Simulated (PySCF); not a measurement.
# The cost of calculations on C5H7NS2

C5H7NS2 (SMILES N#CC1CSCSC1) has 15 atoms, and is taken here as neutral and with spin multiplicity 1. An NMR calculation at the PBE0/pcSseg-1 level (185 basis functions) took 59 s in PySCF, on 1 thread of an Arm Neoverse N1. Every run below took under a minute.

Neighbour distances: C–S 1.81 to 1.82 Å, C–N 1.14 Å, C–C 1.45 to 1.53 Å, C–H 1.09 to 1.10 Å. NMR calculation with field gradients and fields on a grid, computed with PySCF 2.14.0 (with in-house routines). Settings: pcSseg-1 (185 functions); density fitting. PBE0 took 59 s on 1 thread of an Arm Neoverse N1. Result: mean C shielding 130.7 ppm, mean H shielding 28.62 ppm, HOMO–LUMO gap 6.66 eV.

Another geometry was used too. Neighbour distances: C–S 1.81 Å, C–N 1.15 Å, C–C 1.46 to 1.54 Å, C–H 1.09 to 1.10 Å. Single point, run with PySCF 2.14.0 (with in-house routines). Settings: cc-pVDZ (155 functions); density fitting; continuum solvent, acetone. B97-D took 19 s on 1 thread of an Arm Neoverse N1. Result: energy −1045.70964 hartree, HOMO–LUMO gap 4.67 eV, dipole 3.27 D.

Each time is the wall time of a single run on a host shared with other jobs, which makes it rough. The results hold for the settings shown, and need not be converged.
